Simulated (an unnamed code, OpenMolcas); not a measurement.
CH5BFN at 12 levels of theory: results, times and hardware

CH5BFN (SMILES CB(N)F) has 9 atoms, and is taken here as neutral and with spin multiplicity 3, which need not be its ground state. A run at the CCSD(T)/cc-pVDZ level (81 basis functions) finished in 99 s in the unnamed code, on 1 thread of an Arm Neoverse V1.

Neighbour distances include: B–F 1.35 Å, B–N 1.40 Å, B–C 1.57 Å, N–H 1.00 to 1.01 Å. Single points, run with the unnamed code. Settings: cc-pVDZ (81 functions); unrestricted. Hardware for each run: 1 thread of an Arm Neoverse V1.

Method    Energy (hartree)  Correlation energy (hartree)  Wall time  Notes
PBE       −220.15502        –                             29 s
revPBE    −220.34648        –                             41 s
r²SCAN    −220.30526        –                             2.0 min
HF        −219.23114        –                             8.1 s
B3LYP     −220.42138        –                             31 s
HSE06     −220.16266        –                             38 s
PBE0      −220.17340        –                             56 s
PBE-QIDH  −220.08593        –                             21 s       4 frozen orbitals
MP2       −219.78014        −0.54900                      8.1 s      4 frozen orbitals
RPA@PBE0  −220.03194        −0.82890                      76 s       4 frozen orbitals
CCSD(T)   −219.83837        −0.60722                      99 s       4 frozen orbitals

No ratio to PBE is drawn for the higher levels, because of different settings or searches for a lower state. MP2 gives 90 % of the correlation energy of CCSD(T).

The geometry is the same as above. Single points, computed with OpenMolcas 26.06. Settings: cc-pVDZ (81 functions). Each one ran with 1 thread of an Intel Xeon Platinum 8259CL (Cascade Lake).

Method   Energy (hartree)  Dipole (D)  Notes
PBE      −220.15502        2.96        unrestricted
M06-L    −220.38417        5.85        unrestricted
HF       −219.23114        6.74        unrestricted
B3LYP    −220.42138        2.81        unrestricted
CCSD(T)  −219.83833        –           4 frozen orbitals; restricted open-shell

The CCSD(T) (unnamed code) run was launched with:
    dft run in.yaml --threads 1 --pin off --max-ram 3480MiB --events-out events.jsonl --progress --plain --runs-dir runs

Times are wall-clock times, each measured once on a shared host, where other jobs can slow it. The times of the unnamed code are those of a development build of December 2026. Unless noted, its times include a search for a lower state from other starts. The results hold for the settings shown, and need not be converged.
